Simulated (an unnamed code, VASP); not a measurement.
# Na2GeH4 at 2 levels of theory: results, times and hardware

The system is a crystal of composition Na2GeH4. A relaxation of cell and atoms at the r²SCAN+rVV10 level (7 atoms, 4×4×8 k mesh) took 27 min in VASP, with 1 MPI rank on an Intel Xeon.

Starting cell: 7 atoms, space group P4/mmm, edges of 5.501, 5.501 and 2.887 Å, angles of 90°, 12.48 Å³ per atom. Relaxation of cell and atoms, run with VASP 6.6.1. Settings: plane waves to 550 eV with PAW (Ge_d, H, Na_pv); a 4×4×8 k mesh; no spin polarisation. r²SCAN+rVV10 took 27 min with 1 MPI rank on an Intel Xeon. Result: relaxed volume 12.06 Å³/atom, no gap.

The time of r²SCAN+rVV10 includes a first relaxation with PBE, which took 5.3 min.

Starting cell: 7 atoms, space group P4/mmm, edges of 5.399, 5.399 and 3.134 Å, angles of 90°, 13.05 Å³ per atom. Relaxation of cell and atoms, computed with the unnamed code. Settings: plane waves to 420 eV with PAW; a 4×4×6 k mesh; no spin polarisation; PBEsol. Result: relaxed volume 12.48 Å³/atom, no gap.

Each step of the r²SCAN+rVV10 run was launched with `mpirun -np 1 vasp_std > vasp.out`.

Each time is the wall time of a single run on a host shared with other jobs, which makes it rough. The unnamed code was a development build of December 2026. Results belong to these settings; their convergence is not shown here.
